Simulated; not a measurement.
# Li32ICl31 at 2 levels of theory: results, times and hardware

The system is a supercell of composition Li32ICl31 with a charge of +1 per cell. A run at the HSE06 level (64 atoms, 1×1×1 shifted k mesh) needed 22 s, on one NVIDIA GB200 GPU and 8 threads of an Arm Neoverse V2.

Cell: 64 atoms, edges of 10.133 Å, angles of 90°, 16.26 Å³ per atom. Single point with forces, populations and analysis of states, run with an electronic-structure code. Settings: plane waves to 420 eV with PAW; a 1×1×1 shifted k mesh; spin-polarised; symmetry off. HSE06 took 22 s on one NVIDIA GB200 GPU and 8 threads of an Arm Neoverse V2. Result: largest force 0.133 eV/Å.

At one k point in this cell, the results of HSE06 may be off.

Starting cell: 64 atoms, edges of 10.133 Å, angles of 90°, 16.26 Å³ per atom. Its atoms' positions may differ from those above. Relaxation of the atoms, computed with an electronic-structure code. Further output: populations. Settings: plane waves to 420 eV with PAW; a 1×1×1 shifted k mesh; spin-polarised; symmetry off. PBEsol took 5.6 s on one NVIDIA GB200 GPU and 8 threads of an Arm Neoverse V2. Result: gap 0.19 eV, net moment 1.00 μB.

The HSE06 run was launched with `dft run in.yaml --threads 8 --pin off --max-ram 118750MiB --runs-dir r --events-out ev --progress --plain --backend cuda --devices 0, --max-vram 170GiB`.

Each time is the wall time of a single run on a host shared with other jobs, which makes it rough. Other jobs may have used the GPU too. The times of the program are those of a development build of December 2026. With spin, its times can include a search for a lower state. Gaps lie between the cell's highest filled and lowest empty level on the k mesh. The results hold for the settings shown, and need not be converged.
